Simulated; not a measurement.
# What HF and r²SCAN cost for Sn2Si2H3F

Sn2Si2H3F has 8 atoms, and is taken here as neutral and with spin multiplicity 1. A run at the r²SCAN-D4/def2-SVP level (117 basis functions) finished in 5.1 s, on 2 threads of an Intel Xeon Platinum 8259CL (Cascade Lake).

Neighbour distances: Sn–Si 2.67 to 2.84 Å, Sn–F 2.09 Å, Si–Si 2.23 Å, Si–H 1.53 Å. No bond of normal length joins SnF, SnSi2H, H and H, which come within 2.35 Å. Single points, computed with an electronic-structure code. Each one ran with 2 threads of an Intel Xeon Platinum 8259CL (Cascade Lake).

| Method | Basis | Energy (hartree) | HOMO–LUMO gap (eV) | Wall time | Notes |
| --- | --- | --- | --- | --- | --- |
| r²SCAN-D4 | def2-SVP (117 functions) | −1108.94714 | 1.87 | 5.1 s | no search from other starts; core potential |
| HF | STO-3G (80 functions) | −12597.17878 | – | 7.2 s |  |

No ratio is drawn from the two times, since the runs differ in settings.

The r²SCAN-D4/def2-SVP run was launched with `dft run input.yaml --threads 2 --pin off --max-ram 4350MiB --events-out events.jsonl --progress --plain --runs-dir runs`.

Each time is the wall time of a single run on a shared host, where other jobs can slow it. The program was a development build of December 2026, and later builds may differ in speed. Unless noted, its times include a search for a lower state from other starts. The results hold for the settings shown, and need not be converged.
